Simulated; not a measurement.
# C2H6GeO at 11 levels of theory: results, times and hardware

C2H6GeO (SMILES [CH3][GeH]1[CH2][O]1) has 10 atoms, and is taken here as neutral and with spin multiplicity 1. A run at the CCSD(T)/def2-TZVPP level (225 basis functions) took 2.0 min, on 4 threads of an Arm Neoverse V2. Every run below took under five minutes.

Neighbour distances include: Ge–O 1.83 Å, Ge–C 1.90 to 1.94 Å, C–O 1.43 Å, Ge–H 1.53 Å. Single points, run with an electronic-structure code. Each one ran with 4 threads of an Arm Neoverse V2.

| Method | Basis | Energy (hartree) | Correlation energy (hartree) | HOMO–LUMO gap (eV) | Dipole (D) | Wall time | Notes |
| --- | --- | --- | --- | --- | --- | --- | --- |
| LDA | def2-TZVPP (225 functions) | −2227.62476 | – | 4.69 | – | 1.0 s |  |
| BLYP-D4 | def2-TZVPP (225 functions) | −2232.08891 | – | 4.65 | – | 1.6 s |  |
| B97M-V | def2-TZVPP (225 functions) | −2231.66793 | – | 5.10 | – | 8.0 s |  |
| r²SCAN-D4 | def2-TZVPP (225 functions) | −2231.98359 | – | 5.13 | 2.53 | 4.1 s | also forces |
| HSE06-D4 | def2-TZVPP (225 functions) | −2231.63219 | – | 5.92 | – | 2.6 s |  |
| PBE0-D4 | def2-TZVPP (225 functions) | −2231.64026 | – | 6.70 | – | 2.3 s |  |
| r²SCAN0-D4 | def2-TZVPP (225 functions) | −2231.94257 | – | 6.96 | – | 3.9 s |  |
| B2PLYP | def2-TZVPP (225 functions) | −2231.58266 | – | – | – | 4.4 s | 12 frozen orbitals |
| MP2 | def2-QZVPP (440 functions) | −2230.67213 | −1.15010 | – | – | 18 s | 12 frozen orbitals |
| RPA@PBE | def2-TZVPP (225 functions) | −2230.75731 | −1.34652 | – | – | 4.1 s | 12 frozen orbitals |
| CCSD(T) | def2-TZVPP (225 functions) | −2230.37640 | −0.90394 | – | – | 2.0 min | 12 frozen orbitals |

With matching settings and hardware, B2PLYP/def2-TZVPP took about 4.4 times as long as LDA/def2-TZVPP, RPA@PBE/def2-TZVPP about 4.1 times and CCSD(T)/def2-TZVPP about 120 times. No ratio to LDA/def2-TZVPP is drawn for r²SCAN-D4/def2-TZVPP or MP2/def2-QZVPP, since the runs differ in settings.

The CCSD(T)/def2-TZVPP run was launched with `dft run in.yaml --threads 4 --pin off --events-out ev --progress --plain --max-ram 10444MiB`.

Each time is the wall time of a single run on a shared host, where other jobs can slow it. The times of the program are those of a development build of December 2026. Unless noted, its times include a search for a lower state from other starts. Results belong to these settings; their convergence is not shown here.
